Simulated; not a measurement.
# How long does CCSD(T) take for CH4OS?

CH4OS has 7 atoms, and is taken here as neutral and with spin multiplicity 1. A run at the CCSD(T)/def2-TZVPP level (160 basis functions) needed 20 s, on 2 threads of an Arm Neoverse V1. Every run below took under a minute.

Neighbour distances: S–O 1.84 Å, C–O 1.44 Å, O–H 0.97 Å, C–H 1.09 Å. Single points, computed with an electronic-structure code. Settings: def2-TZVPP (160 functions). Hardware for each run: 2 threads of an Arm Neoverse V1.
- PBE-D4: 1.2 s; energy −513.58796 hartree
- r²SCAN-D4: 2.8 s; energy −513.79769 hartree
- B3LYP-D4: 1.8 s; energy −513.92255 hartree
- PBE0-D4: 1.8 s; energy −513.62416 hartree, HOMO–LUMO gap 4.32 eV
- ωB97M-V: 6.0 s; energy −513.82426 hartree
- CCSD(T) (7 frozen orbitals): 20 s; energy −513.20600 hartree, correlation energy −0.64683 hartree

At the same numerical settings on the same kind of machine, r²SCAN-D4 took about 2.2 times as long as PBE-D4, ωB97M-V about 4.8 times and CCSD(T) about 16 times.

The CCSD(T) run was launched with `dft run in.yaml --threads 2 --pin off --events-out ev --progress --plain --max-ram 4352MiB`.

Times are wall-clock times, each measured once on a shared host, where other jobs can slow it. The program was a development build of December 2026, and later builds may differ in speed. Unless noted, its times include a search for a lower state from other starts. The results hold for the settings shown, and need not be converged.
